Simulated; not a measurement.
# How long does r²SCAN take for Hf2N2O?

The system is a crystal of composition Hf2N2O. A run at the r²SCAN level (15 atoms, 8×8×4 k mesh) needed 52 s, on 4 threads of an AMD EPYC 9R45 (Zen 5). Every run below took under a minute.

Cell: 15 atoms, space group Cm, edges of 3.272, 7.011 and 8.194 Å, angles of 99.8°, 90° and 103.5°, 12.00 Å³ per atom. Single points with forces, stress, Bader charges and fields on a grid, run with an electronic-structure code. Settings: plane waves to 500 eV with PAW; an 8×8×4 k mesh; no spin polarisation. Each one ran with 4 threads of an AMD EPYC 9R45 (Zen 5).
- PBE: 45 s; gap 1.89 eV, pressure 2.1 GPa, largest force 0.127 eV/Å
- r²SCAN: 52 s; gap 2.27 eV, pressure −2.4 GPa, largest force 0.195 eV/Å

No cost ratio is given, since the runs differ in settings. From PBE to r²SCAN the gap goes from 1.89 to 2.27 eV.

The r²SCAN run was launched with `dft run input.yaml --threads 4 --pin off --max-ram 8192MiB --backend cpu --events-out ev --progress --plain --runs-dir out`.

Times are wall-clock times, each measured once on a host shared with other jobs, which makes it rough. The times of the program are those of a development build of December 2026. Gaps are read on the k mesh, which can miss the band edges. The results hold for the settings shown, and need not be converged.
